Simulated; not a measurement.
# How long does CCSD(T) take for CH4CdOS?

CH4CdOS (SMILES C[S][Cd][OH]) has 8 atoms, and is taken here as neutral and with spin multiplicity 1. A run at the CCSD(T)/def2-TZVPP level (216 basis functions) needed 2.8 min, on 4 threads of an Arm Neoverse V2.

Neighbour distances include: Cd–S 2.32 Å, Cd–O 1.97 Å, C–S 1.82 Å, O–H 0.96 Å. Single points, computed with an electronic-structure code. Settings: core potential. Each run used 4 threads of an Arm Neoverse V2.

| Method | Basis | Energy (hartree) | Correlation energy (hartree) | HOMO–LUMO gap (eV) | Dipole (D) | Wall time | Notes |
| --- | --- | --- | --- | --- | --- | --- | --- |
| LDA | def2-TZVPP (216 functions) | −679.20497 | – | 3.37 | – | 0.95 s |  |
| BLYP-D4 | def2-TZVPP (216 functions) | −681.72391 | – | 3.35 | – | 1.6 s |  |
| B97M-V | def2-TZVPP (216 functions) | −681.65573 | – | 3.84 | – | 7.5 s |  |
| r²SCAN-D4 | def2-TZVPP (216 functions) | −681.75794 | – | 3.94 | 1.95 | 3.9 s | also forces |
| HSE06-D4 | def2-TZVPP (216 functions) | −681.50121 | – | 4.71 | – | 2.4 s |  |
| LC-ωPBE | def2-TZVPP (216 functions) | −681.62526 | – | 10.22 | – | 1.9 s |  |
| PBE0-D4 | def2-TZVPP (216 functions) | −681.51563 | – | 5.47 | – | 2.1 s |  |
| PBE-QIDH | def2-TZVPP (216 functions) | −681.36406 | – | – | – | 3.8 s | 7 frozen orbitals |
| MP2 | def2-QZVPP (392 functions) | −681.00894 | −1.44879 | – | – | 11 s | 7 frozen orbitals |
| RPA@PBE | def2-TZVPP (216 functions) | −681.39333 | −1.91672 | – | – | 3.8 s | 7 frozen orbitals |
| CCSD(T) | def2-TZVPP (216 functions) | −680.89453 | −1.35574 | – | – | 2.8 min | 7 frozen orbitals |

At the same numerical settings on the same kind of machine, PBE-QIDH/def2-TZVPP took about 2.4 times as long as BLYP-D4/def2-TZVPP, RPA@PBE/def2-TZVPP about 2.5 times and CCSD(T)/def2-TZVPP about 110 times. No ratio to BLYP-D4/def2-TZVPP is drawn for r²SCAN-D4/def2-TZVPP or MP2/def2-QZVPP, since the runs differ in settings.

The CCSD(T)/def2-TZVPP run was launched with `dft run in.yaml --threads 4 --pin off --events-out ev --progress --plain --max-ram 10444MiB`.

Each time is the wall time of a single run on a shared host, where other jobs can slow it. The times of the program are those of a development build of December 2026. Unless noted, its times include a search for a lower state from other starts. The results hold for the settings shown, and need not be converged.
